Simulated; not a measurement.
# ZnSiPH2: results and run times by method

ZnSiPH2 (SMILES [SiH]1[PH][Zn]1) has 5 atoms, and is taken here as neutral and with spin multiplicity 2. A run at the r²SCAN-D4/def2-SVP level (77 basis functions) took 7.5 s, on 1 thread of an Arm Neoverse V1. Every run below took under a minute.

Neighbour distances include: Zn–P 2.64 Å, Zn–Si 2.47 Å, Si–P 2.23 Å, P–H 1.39 Å. Single points, run with an electronic-structure code. Settings: unrestricted. Each one ran with 1 thread of an Arm Neoverse V1.

| Method | Basis | Energy (hartree) | Wall time | Notes |
| --- | --- | --- | --- | --- |
| r²SCAN-D4 | def2-SVP (77 functions) | −2410.84664 | 7.5 s | no search from other starts |
| HF | STO-3G (38 functions) | −2381.07939 | 15 s |  |

No cost ratio is given, since the runs differ in settings. ⟨S²⟩ of the unrestricted determinant reaches 1.92, against 0.75 for a pure spin state.

The r²SCAN-D4/def2-SVP run was launched with `dft run input.yaml --threads 1 --pin off --max-ram 2610MiB --events-out events.jsonl --progress --plain --runs-dir runs`.

Each time is the wall time of a single run on a host shared with other jobs, which makes it rough. The program was a development build of December 2026, and later builds may differ in speed. Unless noted, its times include a search for a lower state from other starts. Results belong to these settings; their convergence is not shown here.
